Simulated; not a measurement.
# What PBE and CCSD(T) cost for Mg3N2

Mg3N2 has 5 atoms, and is taken here as neutral and with spin multiplicity 1. A run at the CCSD(T)/def2-TZVPP level (158 basis functions) needed 1.8 min, on 4 threads of an Arm Neoverse N1, building on an earlier run. Every run below took under five minutes.

Neighbour distances: Mg–Mg 3.01 Å, Mg–N 2.03 Å. Single points, run with an electronic-structure code. Each run used 4 threads of an Arm Neoverse N1.

| Method | Basis | Energy (hartree) | Correlation energy (hartree) | HOMO–LUMO gap (eV) | Wall time | Notes |
| --- | --- | --- | --- | --- | --- | --- |
| PBE-D4 | def2-TZVP (158 functions) | −709.22647 | – | 1.12 | 2.7 s | no search from other starts; started from an earlier run; also forces |
| r²SCAN-D4 | def2-TZVP (158 functions) | −709.56570 | – | 1.18 | 5.0 s | no search from other starts; started from an earlier run |
| HF | 6-31G (57 functions) | −707.48171 | – | 4.18 | 0.55 s | no search from other starts |
| HSE06-D4 | def2-TZVP (158 functions) | −709.22767 | – | 1.33 | 3.2 s | no search from other starts; started from an earlier run |
| PBE0-D4 | def2-TZVP (158 functions) | −709.24688 | – | 1.98 | 2.9 s | no search from other starts; started from an earlier run |
| ωB97M-V | def2-TZVP (158 functions) | −709.61682 | – | 4.52 | 11 s | no search from other starts; started from an earlier run |
| PBE0-DH | aug-cc-pVDZ (127 functions) | −709.12508 | – | – | 8.0 s | 5 frozen orbitals; density fitting |
| MP2 | def2-TZVP (158 functions) | −708.67946 | −1.07561 | – | 6.5 s | 5 frozen orbitals; no search from other starts; started from an earlier run |
| RPA@PBE | def2-TZVP (158 functions) | −709.14375 | −1.59500 | – | 6.0 s | 5 frozen orbitals; no search from other starts; started from an earlier run |
| CCSD(T) | def2-TZVPP (158 functions) | −708.71774 | −1.11389 | – | 1.8 min | 5 frozen orbitals; no search from other starts; started from an earlier run |

No ratio to PBE-D4/def2-TZVP is drawn for the higher levels, since the runs differ in settings.

The CCSD(T)/def2-TZVPP run was launched with `dft run in.yaml --threads 4 --pin off --events-out ev --progress --plain --max-ram 3916MiB`.

Times are wall-clock times, each measured once on a shared host, where other jobs can slow it. The program was a development build of December 2026, and later builds may differ in speed. Unless noted, its times include a search for a lower state from other starts. The results hold for the settings shown, and need not be converged.
